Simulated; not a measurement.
# How long does LC-ωPBE take for CH3F2In?

CH3F2In has 7 atoms, and is taken here with a charge of −1 and with spin multiplicity 2. A run at the LC-ωPBE/def2-TZVPP level (185 basis functions) took 14 s, on 4 threads of an Arm Neoverse V1. Every run below took under a minute.

Neighbour distances: In–F 1.94 Å, In–C 2.12 Å, C–H 1.09 Å. Single points, run with an electronic-structure code. Settings: unrestricted; core potential. Each run used 4 threads of an Arm Neoverse V1.

| Method | Basis | Energy (hartree) | Wall time | Notes |
| --- | --- | --- | --- | --- |
| r²SCAN | def2-SVPD (122 functions) | −429.58523 | 2.8 s | no search from other starts; also forces |
| LC-ωPBE | def2-TZVPP (185 functions) | −429.79569 | 14 s |  |

No ratio is drawn from the two times, since the runs differ in settings.

The LC-ωPBE/def2-TZVPP run was launched with `dft run in.yaml --threads 4 --pin off --events-out ev --progress --plain --max-ram 10444MiB`.

Each time is the wall time of a single run on a host shared with other jobs, which makes it rough. The program was a development build of December 2026, and later builds may differ in speed. Unless noted, its times include a search for a lower state from other starts. Results belong to these settings; their convergence is not shown here.
